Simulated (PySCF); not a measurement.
# What r²SCAN and BHandHLYP cost for C2H6Hg

C2H6Hg has 9 atoms, and is taken here with a charge of −1 and with spin multiplicity 2. A run at the BHandHLYP/ma-def2-SVP level (102 basis functions) finished in 13 s in PySCF, on 1 thread of an AMD EPYC 9R45 (Zen 5). Every run below took under a minute.

Neighbour distances: Hg–C 2.10 Å, C–H 1.10 Å. Single points, computed with PySCF 2.14.0 (with in-house routines). Settings: ma-def2-SVP (102 functions); unrestricted; density fitting; core potential. Each one ran with 1 thread of an AMD EPYC 9R45 (Zen 5).

| Method | Energy (hartree) | Wall time |
| --- | --- | --- |
| r²SCAN-D3(BJ) | −233.21946 | 35 s |
| BHandHLYP | −233.00955 | 13 s |

No cost ratio is given, since the runs differ in settings. The highest filled level lies above zero in at least one run, where the extra charge is then held only by the finite basis.

Times are wall-clock times, each measured once on a shared host, where other jobs can slow it. Results belong to these settings; their convergence is not shown here.
